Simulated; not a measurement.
The cost of calculations on CH6AlLiSi

CH6AlLiSi has 10 atoms, and is taken here as neutral and with spin multiplicity 1. A run at the CCSD(T)/def2-TZVPP level (218 basis functions) finished in 61 s, on 2 threads of an Arm Neoverse V2. Every run below took under five minutes.

Neighbour distances include: Al–Si 2.62 Å, Si–C 1.97 Å, Al–C 1.99 Å, Li–Si 2.33 Å. Single points, computed with an electronic-structure code. Settings: def2-TZVPP (218 functions). Each run used 2 threads of an Arm Neoverse V2.

Method     Energy (hartree)  Correlation energy (hartree)  HOMO–LUMO gap (eV)  Wall time  Notes
PBE-D4     −580.80122        –                             –                   2.9 s
r²SCAN-D4  −581.08648        –                             –                   6.5 s
B3LYP-D4   −581.23931        –                             –                   3.4 s
PBE0-D4    −580.86697        –                             4.11                3.9 s
ωB97M-V    −581.08836        –                             –                   13 s
CCSD(T)    −580.17572        −0.51374                      –                   61 s       11 frozen orbitals

At the same numerical settings on the same kind of machine, r²SCAN-D4 took about 2.2 times as long as PBE-D4, ωB97M-V about 4.5 times and CCSD(T) about 21 times.

The CCSD(T) run was launched with:
    dft run in.yaml --threads 2 --pin off --events-out ev --progress --plain --max-ram 4352MiB

Times are wall-clock times, each measured once on a shared host, where other jobs can slow it. The times of the program are those of a development build of December 2026. Unless noted, its times include a search for a lower state from other starts. The results hold for the settings shown, and need not be converged.
